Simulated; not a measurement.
# FePb at 3 levels of theory: results, times and hardware

The system is a crystal of composition FePb. A run at the HSE06 level (2 atoms, 6×6×6 k mesh) needed 3.2 min, on 1 thread of an Intel Xeon 6975P-C (Granite Rapids). Every run below took under five minutes.

Cell: 2 atoms, space group Pm-3m, edges of 3.399 Å, angles of 90°, 19.63 Å³ per atom. Single points with forces, stress and populations, computed with an electronic-structure code. Settings: spin-polarised.

| Method | Basis | k mesh | Gap (eV) | Pressure (GPa) | Net moment (μB) | Wall time | Hardware | Notes |
| --- | --- | --- | --- | --- | --- | --- | --- | --- |
| PBE | PAW, 420 eV | 12×12×12 | none | 0.0 | 2.57 | 9.3 s | 1 thread, Arm Neoverse V2 |  |
| r²SCAN | PAW, 500 eV | 12×12×12 | none | 0.8 | 2.90 | 35 s | 1 thread, Intel Xeon 6975P-C (Granite Rapids) | also fields on a grid |
| HSE06 | PAW, 420 eV | 6×6×6 | none | 7.6 | 2.85 | 3.2 min | 1 thread, Intel Xeon 6975P-C (Granite Rapids) |  |

No ratio to PBE is drawn for r²SCAN or HSE06, since the runs differ in hardware and settings.

The HSE06 run was launched with `dft run input.yaml --threads 1 --pin off --max-ram 2560MiB --backend cpu --events-out ev --progress --plain --runs-dir out`.

Times are wall-clock times, each measured once on a host shared with other jobs, which makes it rough. The times of the program are those of a development build of December 2026. Some runs may not have reached the lowest state. The results hold for the settings shown, and need not be converged.
